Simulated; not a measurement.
# What HF and r²SCAN cost for CH3FMgN

CH3FMgN has 7 atoms, and is taken here with a charge of +1 and with spin multiplicity 1. A run at the r²SCAN-D4/def2-SVP level (75 basis functions) needed 1.6 s, on 1 thread of an Arm Neoverse V2. Every run below took under ten seconds.

Neighbour distances include: Mg–F 2.12 Å, Mg–N 2.16 Å, Mg–C 2.54 Å, C–F 1.35 Å. Single points, run with an electronic-structure code. Hardware for each run: 1 thread of an Arm Neoverse V2.
- r²SCAN-D4 (def2-SVP, 75 functions; no search from other starts): 1.6 s; energy −393.98084 hartree
- HF (STO-3G, 27 functions): 0.12 s; energy −387.92560 hartree

No cost ratio is given, since the runs differ in settings.

The r²SCAN-D4/def2-SVP run was launched with `dft run input.yaml --threads 1 --pin off --max-ram 2610MiB --events-out events.jsonl --progress --plain --runs-dir runs`.

Times are wall-clock times, each measured once on a shared host, where other jobs can slow it. The program was a development build of December 2026, and later builds may differ in speed. Unless noted, its times include a search for a lower state from other starts. The results hold for the settings shown, and need not be converged.
